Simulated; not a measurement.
# What PBE and PBE0 cost for C4H11BO

C4H11BO has 17 atoms, and is taken here with a charge of −1 and with spin multiplicity 2. A run at the PBE0-D4/def2-TZVPD level (324 basis functions) finished in 18 s, on one NVIDIA H100 GPU and 2 threads of an AMD EPYC 7R13 (Zen 3). Every run below took under a minute.

Neighbour distances include: C–O 1.46 to 1.47 Å, B–O 1.63 Å, C–C 1.52 to 1.54 Å, C–H 1.11 Å. Single points, run with an electronic-structure code. Settings: def2-TZVPD (324 functions); unrestricted; no search from other starts. Each run used one NVIDIA H100 GPU and 2 threads of an AMD EPYC 7R13 (Zen 3).
- PBE-D4 (started from an earlier run): 18 s; energy −258.81700 hartree
- LC-ωPBE (started from an earlier run): 21 s; energy −258.98171 hartree
- PBE0-D4: 18 s; energy −258.84743 hartree

No ratio to PBE-D4 is drawn for LC-ωPBE or PBE0-D4, because of different settings or a start from an earlier run. The highest filled level lies above zero in at least one run, where the extra charge is then held only by the finite basis. A busy host probably lengthened the runs of PBE-D4, LC-ωPBE and PBE0-D4.

The PBE0-D4 run was launched with `dft run in.yaml --threads 2 --pin off --events-out ev --progress --plain --max-ram 32768MiB --backend cuda --devices 0, --max-vram 18GiB`.

Each time is the wall time of a single run on a shared host, where other jobs can slow it. Other jobs may have used the GPU too. The times of the program are those of a development build of December 2026. Results belong to these settings; their convergence is not shown here.
